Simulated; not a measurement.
# The cost of calculations on Sn2Te2

Sn2Te2 has 4 atoms, and is taken here as neutral and with spin multiplicity 3, which need not be its ground state. A run at the CCSD(T)/def2-SVP level (104 basis functions) finished in 21 s, on 4 threads of an Arm Neoverse V1, building on an earlier run. Every run below took under a minute.

Neighbour distances: Sn–Te 2.91 Å, Sn–Sn 3.29 Å. Single points, run with an electronic-structure code. Settings: unrestricted; no search from other starts. Each run used 4 threads of an Arm Neoverse V1.

| Method | Basis | Energy (hartree) | Correlation energy (hartree) | Wall time | Notes |
| --- | --- | --- | --- | --- | --- |
| BLYP-D4 | def2-TZVP (200 functions) | −964.62728 | – | 4.5 s | core potential; started from an earlier run |
| PBE-D4 | def2-TZVP (200 functions) | −964.80882 | – | 4.0 s | core potential; started from an earlier run |
| r²SCAN-D4 | def2-TZVP (200 functions) | −965.17802 | – | 11 s | core potential; started from an earlier run |
| HF | STO-3G (108 functions) | −25020.96291 | – | 12 s |  |
| PBE0-D4 | def2-TZVP (200 functions) | −964.84686 | – | 10 s | core potential; started from an earlier run |
| MP2 | def2-TZVP (200 functions) | −962.37271 | −1.52960 | 11 s | 16 frozen orbitals; core potential; started from an earlier run |
| CCSD(T) | def2-SVP (104 functions) | −961.26981 | −0.45873 | 21 s | 16 frozen orbitals; core potential; started from an earlier run |

No ratio to PBE-D4/def2-TZVP is drawn for the higher levels, because of different settings or a start from an earlier run.

The CCSD(T)/def2-SVP run was launched with `dft run in.yaml --threads 4 --pin off --events-out ev --progress --plain --max-ram 4787MiB`.

Each time is the wall time of a single run on a host shared with other jobs, which makes it rough. The program was a development build of December 2026, and later builds may differ in speed. The results hold for the settings shown, and need not be converged.
